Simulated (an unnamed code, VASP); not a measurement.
Timings for NiAl4: r²SCAN

The system is a crystal of composition NiAl4. A run at the r²SCAN level (10 atoms, 6×6×6 k mesh) took 27 s in the unnamed code, on 1 thread of an Intel Xeon Platinum 8375C (Ice Lake).

Starting cell: 10 atoms, space group C2/c, edges of 5.573, 5.573 and 5.186 Å, angles of 95.8°, 95.8° and 87.3°, 15.93 Å³ per atom. Relaxation of cell and atoms, computed with VASP 6.6.1. Settings: plane waves to 600 eV with PAW (Al, Ni); a 6×6×6 k mesh; no spin polarisation; PBE. Result: relaxed volume 15.92 Å³/atom, no gap.

Another cell: 10 atoms, space group P4/mcc, edges of 5.613, 5.613 and 5.034 Å, angles of 90°, 15.86 Å³ per atom. Single point with forces and stress, computed with the unnamed code. Settings: plane waves to 500 eV with PAW; a 6×6×6 k mesh; no spin polarisation. r²SCAN took 27 s on 1 thread of an Intel Xeon Platinum 8375C (Ice Lake). Result: no gap, pressure −3.2 GPa, largest force 0.184 eV/Å.

The r²SCAN run was launched with:
    dft run input.yaml --threads 1 --pin off --max-ram 2560MiB --backend cpu --events-out ev --progress --plain --runs-dir out

Each time is the wall time of a single run on a shared host, where other jobs can slow it. The times of the unnamed code are those of a development build of December 2026. Results belong to these settings; their convergence is not shown here.
